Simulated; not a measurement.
# The cost of calculations on Ba2O

Ba2O has 3 atoms, and is taken here as neutral and with spin multiplicity 5, which need not be its ground state. A run at the CCSD(T)/def2-TZVPP level (111 basis functions) took 22 s, on 4 threads of an Arm Neoverse V1, building on an earlier run.

Neighbour distances: Ba–Ba 4.35 Å, Ba–O 2.47 Å. Single points, computed with an electronic-structure code. Settings: unrestricted; core potential; started from an earlier run. Hardware for each run: 4 threads of an Arm Neoverse V1.

| Method | Basis | Energy (hartree) | Correlation energy (hartree) | Wall time | Notes |
| --- | --- | --- | --- | --- | --- |
| LDA | def2-TZVP (111 functions) | −125.45670 | – | 1.9 s | no search from other starts |
| PBE-D4 | def2-TZVP (111 functions) | −126.10720 | – | 4.0 s | no search from other starts |
| B97M-V | def2-TZVP (111 functions) | −126.14299 | – | 27 s | no search from other starts |
| r²SCAN-D4 | def2-TZVP (111 functions) | −126.13474 | – | 10 s | no search from other starts |
| HF | def2-TZVP (111 functions) | −125.10898 | – | 1.5 s | no search from other starts |
| PBE0-D4 | def2-TZVP (111 functions) | −126.06268 | – | 35 s |  |
| ωB97M-V | def2-TZVP (111 functions) | −125.95730 | – | 39 s | no search from other starts |
| PBE-QIDH | def2-TZVP (111 functions) | −125.89391 | – | 17 s | 1 frozen orbital; no search from other starts |
| MP2 | def2-TZVP (111 functions) | −125.59408 | −0.48509 | 2.1 s | 1 frozen orbital; no search from other starts |
| RPA@PBE | def2-TZVP (111 functions) | −125.90678 | −0.84798 | 4.2 s | 1 frozen orbital; no search from other starts |
| CCSD(T) | def2-TZVPP (111 functions) | −125.64966 | −0.54068 | 22 s | 1 frozen orbital; no search from other starts |

No ratio to PBE-D4/def2-TZVP is drawn for the higher levels, because of different settings or a start from an earlier run.

The CCSD(T)/def2-TZVPP run was launched with `dft run in.yaml --threads 4 --pin off --events-out ev --progress --plain --max-ram 3916MiB`.

Times are wall-clock times, each measured once on a host shared with other jobs, which makes it rough. The times of the program are those of a development build of December 2026. Unless noted, its times include a search for a lower state from other starts. The results hold for the settings shown, and need not be converged.
